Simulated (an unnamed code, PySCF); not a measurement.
C3H13AlHfO4: results and run times by method

C3H13AlHfO4 has 22 atoms, and is taken here as neutral and with spin multiplicity 1. A run at the MP2/def2-TZVPP level (497 basis functions) finished in PySCF, on 4 threads of an Intel Xeon Platinum 8259CL (Cascade Lake).

Neighbour distances include: Hf–Al 3.23 Å, Hf–O 1.92 to 2.11 Å, Hf–C 2.71 Å, Al–O 1.89 Å. Single points, computed with the unnamed code. Settings: def2-TZVPP; core potential. Each one ran with one NVIDIA H100 GPU and 4 threads of an AMD EPYC 7R13 (Zen 3).

Method     Energy (hartree)  Dipole (D)  Wall time  Notes
PBE-D4     −713.41641        4.09        2.8 s      also forces
r²SCAN-D4  −713.80287        4.10        3.3 s      also forces
B3LYP-D4   −714.09829        4.11        3.3 s      also forces
PBE0-D4    −713.42700        4.03        3.1 s      also forces
ωB97M-V    −713.76003        4.06        4.0 s      also forces
PBE-QIDH   −713.19920        –           2.7 s
MP2        −712.48131        –           2.6 s
CCSD(T)    −712.60400        –           55 s

No ratio to PBE-D4 is drawn for the higher levels, because of different settings or a GPU on a shared host.

Another geometry was used too. Neighbour distances include: Hf–Al 3.23 Å, Hf–O 1.92 to 2.10 Å, Hf–C 2.71 Å, Al–O 1.89 Å. Single points, computed with PySCF 2.14.0. Settings: def2-TZVPP (497 functions); density fitting; core potential. Each one ran with 4 threads of an Intel Xeon Platinum 8259CL (Cascade Lake).

Method   Energy (hartree)  Correlation energy (hartree)  HOMO–LUMO gap (eV)  Dipole (D)  Notes
PBE-D4   −713.41640        –                             4.53                4.07
ωB97M-V  −713.76007        –                             9.88                4.04
B2PLYP   −713.49025        –                             –                   –           12 frozen orbitals
MP2      −712.48083        −1.93639                      –                   –           12 frozen orbitals

The MP2 (PySCF) run was launched with:
    python input.py

Each time is the wall time of a single run on a host shared with other jobs, which makes it rough. Other jobs may have used the GPU too. The times of the unnamed code are those of a development build of December 2026. Unless noted, its times include a search for a lower state from other starts. Results belong to these settings; their convergence is not shown here.
